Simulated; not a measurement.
C3H3Mg at 3 levels of theory: results, times and hardware

C3H3Mg has 7 atoms, and is taken here with a charge of −1 and with spin multiplicity 1. A run at the CCSD(T)/def2-SVPD level (105 basis functions) needed 19 s, on 2 threads of an Intel Xeon at 2.5 GHz (Skylake/Cascade Lake). Every run below took under a minute.

Neighbour distances: Mg–C 2.28 Å, C–C 1.30 to 1.34 Å, C–H 1.09 to 1.10 Å. Single points, computed with an electronic-structure code. Each run used 2 threads of an Intel Xeon at 2.5 GHz (Skylake/Cascade Lake).

Method   Basis                        Energy (hartree)  Correlation energy (hartree)  HOMO–LUMO gap (eV)  Wall time  Notes
PBE0     def2-TZVPD (173 functions)   −315.93798        –                             2.74                6.9 s      also forces
MP2      def2-TZVPPD (197 functions)  −315.61036        −0.68254                      –                   8.7 s      4 frozen orbitals
CCSD(T)  def2-SVPD (105 functions)    −315.24242        −0.51258                      –                   19 s       4 frozen orbitals

No ratio to PBE0/def2-TZVPD is drawn for MP2/def2-TZVPPD or CCSD(T)/def2-SVPD, since the runs differ in settings. The highest filled level lies above zero in at least one run, where the extra charge is then held only by the finite basis.

The CCSD(T)/def2-SVPD run was launched with:
    dft run input.yaml --threads 2 --pin off --max-ram 4350MiB --events-out events.jsonl --progress --plain --runs-dir runs

Times are wall-clock times, each measured once on a shared host, where other jobs can slow it. The times of the program are those of a development build of December 2026. Unless noted, its times include a search for a lower state from other starts. Results belong to these settings; their convergence is not shown here.
